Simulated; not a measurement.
# CH6BGa: results and run times by method

CH6BGa (SMILES [BH2][GaH][CH3]) has 9 atoms, and is taken here as neutral and with spin multiplicity 1. A run at the CCSD(T)/def2-QZVPP level (383 basis functions) finished in 20 s, on one NVIDIA H100 GPU and 2 threads of an AMD EPYC 7R13 (Zen 3).

Neighbour distances include: Ga–C 1.98 Å, Ga–B 2.07 Å, Ga–H 1.58 Å, C–H 1.09 Å. Single points, run with an electronic-structure code.

| Method | Basis | Energy (hartree) | Correlation energy (hartree) | HOMO–LUMO gap (eV) | Dipole (D) | Wall time | Hardware | Notes |
| --- | --- | --- | --- | --- | --- | --- | --- | --- |
| BLYP-D4 | def2-TZVPP (194 functions) | −1991.42205 | – | 3.09 | – | 1.8 s | 2 threads, AMD EPYC 7R13 (Zen 3) |  |
| revPBE-D4 | def2-TZVPP (194 functions) | −1991.24138 | – | 3.12 | – | 1.6 s | 2 threads, AMD EPYC 7R13 (Zen 3) |  |
| B97M-V | def2-TZVPP (194 functions) | −1991.03126 | – | 3.60 | – | 6.0 s | 2 threads, AMD EPYC 7R13 (Zen 3) |  |
| r²SCAN-D4 | def2-TZVPP (194 functions) | −1991.32964 | – | 3.65 | 0.64 | 3.3 s | 2 threads, AMD EPYC 7R13 (Zen 3) | also forces |
| CAM-B3LYP-D4 | def2-TZVPP (194 functions) | −1991.46539 | – | 7.61 | – | 3.1 s | 2 threads, AMD EPYC 7R13 (Zen 3) |  |
| HSE06-D4 | def2-TZVPP (194 functions) | −1991.03913 | – | 4.40 | – | 2.5 s | 2 threads, AMD EPYC 7R13 (Zen 3) |  |
| PBE0-D4 | def2-TZVPP (194 functions) | −1991.04517 | – | 5.18 | – | 2.2 s | 2 threads, AMD EPYC 7R13 (Zen 3) |  |
| B2PLYP | def2-TZVPP (194 functions) | −1990.95061 | – | – | – | 4.3 s | 2 threads, AMD EPYC 7R13 (Zen 3) | 11 frozen orbitals |
| RPA@PBE | def2-TZVPP (194 functions) | −1990.10963 | −0.89039 | – | – | 3.7 s | 2 threads, AMD EPYC 7R13 (Zen 3) | 11 frozen orbitals |
| CCSD(T) | def2-TZVPP (194 functions) | −1989.83642 | −0.56861 | – | – | 3.6 s | 1 × NVIDIA H100 + 2 threads, AMD EPYC 7R13 (Zen 3) | 11 frozen orbitals |
| CCSD(T) | def2-QZVPP (383 functions) | −1990.12570 | −0.81436 | – | – | 20 s | 1 × NVIDIA H100 + 2 threads, AMD EPYC 7R13 (Zen 3) | 11 frozen orbitals |

At the same numerical settings on the same kind of machine, PBE0-D4/def2-TZVPP took about 1.4 times as long as revPBE-D4/def2-TZVPP, B2PLYP/def2-TZVPP about 2.8 times and RPA@PBE/def2-TZVPP about 2.4 times. No ratio to revPBE-D4/def2-TZVPP is drawn for some of the others, because of different hardware or settings or possibly different loads on the hosts.

The CCSD(T)/def2-QZVPP run was launched with `dft run in.yaml --threads 2 --pin off --events-out ev --progress --plain --max-ram 20480MiB --backend cuda --devices 0, --max-vram 18GiB`.

Each time is the wall time of a single run on a host shared with other jobs, which makes it rough. Other jobs may have used the GPU too. The times of the program are those of a development build of December 2026. Unless noted, its times include a search for a lower state from other starts. The results hold for the settings shown, and need not be converged.
